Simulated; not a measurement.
# Timings for MoCl2F4: LDA, CCSD(T) and more

MoCl2F4 (SMILES [F][Mo]([F])([F])([F])([Cl])[Cl]) has 7 atoms, and is taken here as neutral and with spin multiplicity 1. A run at the CCSD(T)/def2-SVP level (123 basis functions) needed 34 s, on 4 threads of an Arm Neoverse V1.

Neighbour distances: Mo–Cl 2.25 Å, Mo–F 1.82 to 1.83 Å. Single points, run with an electronic-structure code. Settings: core potential. Each one ran with 4 threads of an Arm Neoverse V1.

| Method | Basis | Energy (hartree) | Correlation energy (hartree) | HOMO–LUMO gap (eV) | Dipole (D) | Wall time | Notes |
| --- | --- | --- | --- | --- | --- | --- | --- |
| LDA | def2-TZVPP (264 functions) | −1382.85440 | – | 2.38 | – | 3.3 s |  |
| BLYP-D4 | def2-TZVPP (264 functions) | −1388.41335 | – | 2.34 | – | 5.5 s |  |
| B97M-V | def2-TZVPP (264 functions) | −1388.05065 | – | 2.68 | – | 16 s |  |
| r²SCAN-D4 | def2-TZVPP (264 functions) | −1388.25975 | – | 2.61 | 1.30 | 11 s | also forces |
| BHLYP-D4 | def2-TZVPP (264 functions) | −1388.09740 | – | 5.99 | – | 9.0 s |  |
| HSE06-D4 | def2-TZVPP (264 functions) | −1387.67777 | – | 3.41 | – | 9.5 s |  |
| PBE0-D4 | def2-TZVPP (264 functions) | −1387.70920 | – | 4.18 | – | 9.0 s |  |
| B2PLYP | def2-TZVPP (264 functions) | −1387.85480 | – | – | – | 16 s | 14 frozen orbitals |
| MP2 | def2-TZVPP (264 functions) | −1386.58420 | −2.00995 | – | – | 9.5 s | 14 frozen orbitals |
| RPA@PBE | def2-TZVPP (264 functions) | −1387.38217 | −2.95872 | – | – | 22 s | 14 frozen orbitals |
| CCSD(T) | def2-SVP (123 functions) | −1385.20650 | −1.50877 | – | – | 34 s | 14 frozen orbitals |

At the same numerical settings on the same kind of machine, B2PLYP/def2-TZVPP took about 4.9 times as long as LDA/def2-TZVPP, MP2/def2-TZVPP about 2.9 times and RPA@PBE/def2-TZVPP about 6.6 times. No ratio to LDA/def2-TZVPP is drawn for r²SCAN-D4/def2-TZVPP or CCSD(T)/def2-SVP, since the runs differ in settings.

Neighbour distances at the start: Mo–Cl 2.31 Å, Mo–F 1.77 Å. Geometry optimisations, run with an electronic-structure code. Settings: def2-SVP (123 functions); core potential.

| Method | Energy (hartree) | Dipole (D) | Wall time | Hardware |
| --- | --- | --- | --- | --- |
| revPBE-D4 | −1387.37366 | 1.13 | 22 s | 2 threads, Arm Neoverse V1 |
| r²SCAN-D4 | −1387.41671 | 1.20 | 23 s | 4 threads, Arm Neoverse V1 |
| HF | −1383.69949 | 1.67 | 6.6 s | 4 threads, Arm Neoverse V2 |
| PBE0 | −1386.86023 | 1.38 | 18 s | 2 threads, Intel Xeon Platinum 8488C (Sapphire Rapids) |

No ratio to revPBE-D4 is drawn for r²SCAN-D4 or PBE0, since the runs differ in hardware.

The CCSD(T)/def2-SVP run was launched with `dft run in.yaml --threads 4 --pin off --events-out ev --progress --plain --max-ram 11315MiB`.

Each time is the wall time of a single run on a shared host, where other jobs can slow it. The program was a development build of December 2026, and later builds may differ in speed. Unless noted, its times include a search for a lower state from other starts. The results hold for the settings shown, and need not be converged.
